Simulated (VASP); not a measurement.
# What PBE and r²SCAN cost for Ba8Zr8O23

The system is a supercell of composition Ba8Zr8O23. A run at the r²SCAN level (39 atoms, 1×1×1 k mesh) needed 7.8 min in VASP, with 1 MPI rank on an Intel Xeon Platinum 8488C (Sapphire Rapids). Every run below took under ten minutes.

Cell: 39 atoms, edges of 8.454 Å, angles of 90°, 15.49 Å³ per atom. Single points with forces and stress, computed with VASP 6.6.1. Settings: plane waves to 520 eV with PAW (Ba_sv, O, Zr_sv); a 1×1×1 k mesh; no spin polarisation. Each one ran with 1 MPI rank on an Intel Xeon Platinum 8488C (Sapphire Rapids).

| Method | Gap (eV) | Pressure (GPa) | Largest force (eV/Å) | Wall time |
| --- | --- | --- | --- | --- |
| PBE | 1.05 | 2.8 | 0.142 | 2.4 min |
| r²SCAN | 1.33 | 0.6 | 0.232 | 7.8 min |

No cost ratio is given, since the runs differ in settings. From PBE to r²SCAN the gap goes from 1.05 to 1.33 eV. The time of r²SCAN includes a first step with PBE, which took 1.9 min.

Each step of the r²SCAN run was launched with `mpirun -np 1 vasp_gam > vasp.out`.

Each time is the wall time of a single run on a shared host, where other jobs can slow it. Gaps lie between the cell's highest filled and lowest empty level on the k mesh. The 1×1×1 mesh is coarse, and a denser one would cost more. Results belong to these settings; their convergence is not shown here.
